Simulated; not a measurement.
# AlSiNH7: results and run times by method

AlSiNH7 has 10 atoms, and is taken here with a charge of +1 and with spin multiplicity 1. A run at the CCSD(T)/def2-TZVPP level (213 basis functions) needed 48 s, on 2 threads of an Arm Neoverse V2. Every run below took under a minute.

Neighbour distances include: Al–Si 2.77 Å, Si–N 1.82 Å, Al–N 1.98 Å, Si–H 1.47 to 1.52 Å. Single points, computed with an electronic-structure code. Settings: def2-TZVPP (213 functions). Each one ran with 2 threads of an Arm Neoverse V2.

| Method | Energy (hartree) | Correlation energy (hartree) | HOMO–LUMO gap (eV) | Wall time | Notes |
| --- | --- | --- | --- | --- | --- |
| PBE-D4 | −590.33514 | – | – | 2.2 s |  |
| r²SCAN-D4 | −590.61397 | – | – | 4.9 s |  |
| B3LYP-D4 | −590.76437 | – | – | 2.9 s |  |
| PBE0-D4 | −590.39852 | – | 7.69 | 3.1 s |  |
| ωB97M-V | −590.62464 | – | – | 10 s |  |
| CCSD(T) | −589.71012 | −0.48272 | – | 48 s | 11 frozen orbitals |

At the same numerical settings on the same kind of machine, r²SCAN-D4 took about 2.2 times as long as PBE-D4, ωB97M-V about 4.5 times and CCSD(T) about 22 times.

The CCSD(T) run was launched with `dft run in.yaml --threads 2 --pin off --events-out ev --progress --plain --max-ram 4352MiB`.

Times are wall-clock times, each measured once on a host shared with other jobs, which makes it rough. The times of the program are those of a development build of December 2026. Unless noted, its times include a search for a lower state from other starts. Results belong to these settings; their convergence is not shown here.
